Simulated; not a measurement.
How long does RPA@PBE take for CrHO3F?

CrHO3F (SMILES [O]=[Cr](=[O])([OH])[F]) has 6 atoms, and is taken here as neutral and with spin multiplicity 1. A run at the RPA@PBE/def2-TZVPP level (202 basis functions) needed 3.7 s, on 4 threads of an Intel Xeon at 2.8 GHz. Every run below took under a minute.

Neighbour distances: Cr–F 1.71 Å, Cr–O 1.54 to 1.73 Å, O–H 0.97 Å. Single points, run with an electronic-structure code. Each one ran with 4 threads of an Intel Xeon at 2.8 GHz.

Method     Basis                       Energy (hartree)  Correlation energy (hartree)  HOMO–LUMO gap (eV)  Dipole (D)  Wall time  Notes
LDA        def2-TZVPP (202 functions)  −1366.44525       –                             3.22                –           1.1 s
revPBE-D4  def2-TZVPP (202 functions)  −1370.70301       –                             3.28                –           1.7 s
B97M-V     def2-TZVPP (202 functions)  −1370.48773       –                             3.63                –           6.0 s
r²SCAN-D4  def2-TZVPP (202 functions)  −1370.70158       –                             3.54                2.39        3.8 s      also forces
HSE06-D4   def2-TZVPP (202 functions)  −1370.23554       –                             4.92                –           2.8 s
LC-ωPBE    def2-TZVPP (202 functions)  −1370.41630       –                             10.80               –           2.3 s
PBE0-D4    def2-TZVPP (202 functions)  −1370.25608       –                             5.72                –           2.3 s
PBE-QIDH   def2-TZVPP (202 functions)  −1370.13059       –                             –                   –           7.0 s      9 frozen orbitals
MP2        def2-QZVPP (351 functions)  −1369.90381       −2.03381                      –                   –           59 s       9 frozen orbitals
RPA@PBE    def2-TZVPP (202 functions)  −1370.19813       −2.48548                      –                   –           3.7 s      9 frozen orbitals

With matching settings and hardware, PBE0-D4/def2-TZVPP took about 2.0 times as long as LDA/def2-TZVPP, PBE-QIDH/def2-TZVPP about 6.1 times and RPA@PBE/def2-TZVPP about 3.2 times. No ratio to LDA/def2-TZVPP is drawn for r²SCAN-D4/def2-TZVPP or MP2/def2-QZVPP, since the runs differ in settings.

The RPA@PBE/def2-TZVPP run was launched with:
    dft run in.yaml --threads 4 --pin off --events-out ev --progress --plain --max-ram 10444MiB

Each time is the wall time of a single run on a shared host, where other jobs can slow it. The program was a development build of December 2026, and later builds may differ in speed. Unless noted, its times include a search for a lower state from other starts. Results belong to these settings; their convergence is not shown here.
